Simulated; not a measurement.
# How long does CCSD(T) take for TeF4?

TeF4 has 5 atoms, and is taken here as neutral and with spin multiplicity 1. A run at the CCSD(T)/def2-TZVPP level (174 basis functions) needed 87 s, on 4 threads of an Arm Neoverse V1, building on an earlier run. Every run below took under five minutes.

Neighbour distances: Te–F 1.90 to 1.95 Å. Single points, computed with an electronic-structure code. Settings: no search from other starts; core potential. Each one ran with 4 threads of an Arm Neoverse V1.

| Method | Basis | Energy (hartree) | Correlation energy (hartree) | HOMO–LUMO gap (eV) | Dipole (D) | Wall time | Notes |
| --- | --- | --- | --- | --- | --- | --- | --- |
| BLYP-D4 | def2-TZVP (174 functions) | −667.57521 | – | 4.70 | – | 1.2 s | started from an earlier run |
| PBE-D4 | def2-TZVP (174 functions) | −667.26415 | – | 4.71 | 3.06 | 1.4 s | started from an earlier run; also forces |
| r²SCAN-D4 | def2-TZVP (174 functions) | −667.57293 | – | 5.15 | – | 2.4 s | started from an earlier run |
| HF | def2-TZVP (174 functions) | −664.93125 | – | 13.84 | – | 1.4 s | started from an earlier run |
| B3LYP-D4 | def2-TZVP (174 functions) | −667.71462 | – | 6.53 | – | 1.6 s | started from an earlier run |
| PBE0-D4 | def2-TZVP (174 functions) | −667.25090 | – | 6.99 | – | 1.8 s | started from an earlier run |
| ωB97M-V | def2-TZVP (174 functions) | −667.49772 | – | 11.27 | – | 4.6 s | started from an earlier run |
| PBE0-DH | def2-SVPD (127 functions) | −666.60430 | – | – | – | 6.0 s | 8 frozen orbitals; also forces |
| MP2 | def2-TZVP (174 functions) | −666.42649 | −1.49523 | – | – | 1.7 s | 8 frozen orbitals; started from an earlier run |
| RPA@PBE | def2-TZVP (174 functions) | −666.94707 | −2.11097 | – | – | 3.1 s | 8 frozen orbitals; started from an earlier run |
| CCSD(T) | def2-TZVPP (174 functions) | −666.43551 | −1.50425 | – | – | 87 s | 8 frozen orbitals; started from an earlier run |

No ratio to PBE-D4/def2-TZVP is drawn for the higher levels, since the runs differ in settings.

The CCSD(T)/def2-TZVPP run was launched with `dft run in.yaml --threads 4 --pin off --events-out ev --progress --plain --max-ram 3916MiB`.

Each time is the wall time of a single run on a host shared with other jobs, which makes it rough. The times of the program are those of a development build of December 2026. The results hold for the settings shown, and need not be converged.
